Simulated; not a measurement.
# How long does PBE0 take for MoOBr4?

MoOBr4 has 6 atoms, and is taken here as neutral and with spin multiplicity 3, which need not be its ground state. A run at the PBE0-D4/def2-TZVP level (263 basis functions) took 23 s, on 4 threads of an Arm Neoverse V2. Every run below took under a minute.

Neighbour distances: Mo–Br 2.47 Å, Mo–O 1.66 Å. Single points, run with an electronic-structure code. Settings: def2-TZVP (263 functions); unrestricted; no search from other starts; core potential. Each one ran with 4 threads of an Arm Neoverse V2.
- PBE-D4 (started from an earlier run): 11 s; energy −10438.72953 hartree
- r²SCAN-D4 (started from an earlier run): 25 s; energy −10440.24734 hartree
- PBE0-D4: 23 s; energy −10439.00297 hartree

No ratio to PBE-D4 is drawn for r²SCAN-D4 or PBE0-D4, because of different settings or a start from an earlier run.

The PBE0-D4 run was launched with `dft run in.yaml --threads 4 --pin off --events-out ev --progress --plain --max-ram 4787MiB`.

Times are wall-clock times, each measured once on a host shared with other jobs, which makes it rough. The program was a development build of December 2026, and later builds may differ in speed. Results belong to these settings; their convergence is not shown here.
